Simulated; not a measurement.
# How long does CCSD(T) take for CH5AlFN?

CH5AlFN (SMILES FC[NH][AlH2]) has 9 atoms, and is taken here as neutral and with spin multiplicity 1. A run at the CCSD(T)/def2-TZVPP level (205 basis functions) needed 60 s, on 2 threads of an Arm Neoverse V2. Every run below took under five minutes.

Neighbour distances include: Al–N 1.78 Å, C–F 1.40 Å, C–N 1.41 Å, Al–H 1.58 Å. Single points, computed with an electronic-structure code. Hardware for each run: 2 threads of an Arm Neoverse V2.

| Method | Basis | Energy (hartree) | Correlation energy (hartree) | HOMO–LUMO gap (eV) | Dipole (D) | Wall time | Notes |
| --- | --- | --- | --- | --- | --- | --- | --- |
| BLYP-D4 | def2-TZVPP (205 functions) | −438.21360 | – | 4.78 | – | 1.8 s |  |
| revPBE-D4 | def2-TZVPP (205 functions) | −438.14294 | – | 4.82 | – | 1.8 s |  |
| B97M-V | def2-TZVPP (205 functions) | −438.14698 | – | 5.28 | – | 8.5 s |  |
| r²SCAN-D4 | def2-TZVPP (205 functions) | −438.12109 | – | 5.42 | 1.70 | 4.2 s | also forces |
| BHLYP-D4 | def2-TZVPP (205 functions) | −438.16092 | – | 8.91 | – | 2.5 s |  |
| HSE06-D4 | def2-TZVPP (205 functions) | −437.90860 | – | 6.13 | – | 2.8 s |  |
| PBE0-D4 | def2-TZVPP (205 functions) | −437.92445 | – | 6.90 | – | 2.3 s |  |
| B2PLYP | def2-TZVPP (205 functions) | −437.99602 | – | – | – | 4.3 s | 8 frozen orbitals |
| MP2 | def2-QZVPP (391 functions) | −437.48328 | −0.77078 | – | – | 16 s | 8 frozen orbitals |
| RPA@PBE | def2-TZVPP (205 functions) | −437.81247 | −1.16629 | – | – | 4.3 s | 8 frozen orbitals |
| CCSD(T) | def2-TZVPP (205 functions) | −437.46635 | −0.77025 | – | – | 60 s | 8 frozen orbitals |

On like hardware and at like settings, B2PLYP/def2-TZVPP took about 2.5 times as long as BLYP-D4/def2-TZVPP, RPA@PBE/def2-TZVPP about 2.4 times and CCSD(T)/def2-TZVPP about 34 times. No ratio to BLYP-D4/def2-TZVPP is drawn for r²SCAN-D4/def2-TZVPP or MP2/def2-QZVPP, since the runs differ in settings.

The CCSD(T)/def2-TZVPP run was launched with `dft run in.yaml --threads 2 --pin off --events-out ev --progress --plain --max-ram 4352MiB`.

Times are wall-clock times, each measured once on a host shared with other jobs, which makes it rough. The times of the program are those of a development build of December 2026. Unless noted, its times include a search for a lower state from other starts. The results hold for the settings shown, and need not be converged.
